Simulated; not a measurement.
# What LDA and CCSD(T) cost for CF3Te

CF3Te (SMILES FC(F)(F)[Te]) has 5 atoms, and is taken here as neutral and with spin multiplicity 2. A run at the CCSD(T)/def2-TZVPP level (174 basis functions) needed 85 s, on 4 threads of an AMD EPYC 9R45 (Zen 5). Every run below took under five minutes.

Neighbour distances: C–Te 2.18 Å, C–F 1.33 to 1.34 Å. Single points, run with an electronic-structure code. Settings: unrestricted; core potential. Each run used 4 threads of an AMD EPYC 9R45 (Zen 5).

| Method | Basis | Energy (hartree) | Correlation energy (hartree) | Dipole (D) | Wall time | Notes |
| --- | --- | --- | --- | --- | --- | --- |
| LDA | def2-TZVPP (174 functions) | −603.16775 | – | – | 2.0 s |  |
| revPBE-D4 | def2-TZVPP (174 functions) | −605.72782 | – | – | 3.1 s |  |
| B97M-V | def2-TZVPP (174 functions) | −605.66136 | – | – | 11 s |  |
| r²SCAN-D4 | def2-TZVPP (174 functions) | −605.74872 | – | 1.29 | 9.0 s | also forces |
| HSE06-D4 | def2-TZVPP (174 functions) | −605.45507 | – | – | 5.5 s |  |
| PBE0-D4 | def2-TZVPP (174 functions) | −605.47022 | – | – | 3.1 s |  |
| ωB97X-V | def2-TZVPP (174 functions) | −605.65356 | – | – | 14 s |  |
| B2PLYP | def2-TZVPP (174 functions) | −605.41659 | – | – | 5.5 s | 8 frozen orbitals |
| MP2 | def2-QZVPP (310 functions) | −604.90882 | −1.57358 | – | 16 s | 8 frozen orbitals |
| RPA@PBE | def2-TZVPP (174 functions) | −605.14112 | −1.89155 | – | 4.1 s | 8 frozen orbitals |
| CCSD(T) | def2-TZVPP (174 functions) | −604.67237 | −1.35332 | – | 85 s | 8 frozen orbitals |

No ratio to LDA/def2-TZVPP is drawn for the higher levels, because of different settings or searches for a lower state.

The CCSD(T)/def2-TZVPP run was launched with `dft run in.yaml --threads 4 --pin off --events-out ev --progress --plain --max-ram 10444MiB`.

Each time is the wall time of a single run on a shared host, where other jobs can slow it. The times of the program are those of a development build of December 2026. Unless noted, its times include a search for a lower state from other starts. Results belong to these settings; their convergence is not shown here.
